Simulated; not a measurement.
# CH6BISi: results and run times by method

CH6BISi (SMILES [SiH3]CBI) has 10 atoms, and is taken here as neutral and with spin multiplicity 3, which need not be its ground state. A run at the PBE0/def2-TZVPD level (230 basis functions) took 27 s, on 2 threads of an Intel Xeon at 2.7 GHz. Every run below took under a minute.

Neighbour distances include: B–I 2.15 Å, Si–C 1.92 Å, B–C 1.54 Å, Si–H 1.50 Å. Single point, computed with an electronic-structure code. Settings: def2-TZVPD (230 functions); unrestricted; core potential. PBE0 took 27 s on 2 threads of an Intel Xeon at 2.7 GHz. Result: energy −653.46897 hartree.

Another geometry was used too. Neighbour distances include: B–I 2.11 Å, Si–C 1.93 Å, B–C 1.54 Å, Si–H 1.46 Å. Single point, run with an electronic-structure code. Settings: def2-SVP (102 functions); unrestricted; no search from other starts; core potential. r²SCAN-D4 took 2.9 s on 2 threads of an Intel Xeon at 2.7 GHz. Result: energy −653.53343 hartree.

The PBE0/def2-TZVPD run was launched with `dft run input.yaml --threads 2 --pin off --max-ram 4350MiB --events-out events.jsonl --progress --plain --runs-dir runs`.

Each time is the wall time of a single run on a host shared with other jobs, which makes it rough. The times of the program are those of a development build of December 2026. Unless noted, its times include a search for a lower state from other starts. Results belong to these settings; their convergence is not shown here.
